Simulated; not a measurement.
# How long does CCSD(T) take for CHClSiZn?

CHClSiZn (SMILES [Cl][Zn-]1[CH]=[Si+]1) has 5 atoms, and is taken here as neutral and with spin multiplicity 1. A run at the CCSD(T)/def2-TZVP level (159 basis functions) finished in 83 s, on 2 threads of an AMD EPYC 7R43 (Zen 3).

Neighbour distances include: Zn–Cl 2.11 Å, Zn–Si 2.65 Å, Zn–C 1.97 Å, Si–C 1.68 Å. Single points, run with an electronic-structure code. Hardware for each run: 2 threads of an AMD EPYC 7R43 (Zen 3).
- PBE0 (def2-TZVPD, 186 functions; also forces): 11 s; energy −2567.25457 hartree, HOMO–LUMO gap 4.69 eV, dipole 2.44 D
- CCSD(T) (def2-TZVP, 159 functions; 16 frozen orbitals): 83 s; energy −2565.80730 hartree, correlation energy −1.09799 hartree

No ratio is drawn from the two times, since the runs differ in settings.

Another geometry was used too. Neighbour distances include: Zn–Cl 2.16 Å, Zn–Si 2.62 Å, Zn–C 1.97 Å, Si–C 1.75 Å. Single point, run with an electronic-structure code. Settings: def2-SVP (86 functions); no search from other starts. r²SCAN-D4 took 3.3 s on 2 threads of an AMD EPYC 7R43 (Zen 3). Result: energy −2567.15357 hartree, HOMO–LUMO gap 2.66 eV.

The CCSD(T)/def2-TZVP run was launched with `dft run input.yaml --threads 2 --pin off --max-ram 4350MiB --events-out events.jsonl --progress --plain --runs-dir runs`.

Times are wall-clock times, each measured once on a host shared with other jobs, which makes it rough. The times of the program are those of a development build of December 2026. Unless noted, its times include a search for a lower state from other starts. Results belong to these settings; their convergence is not shown here.
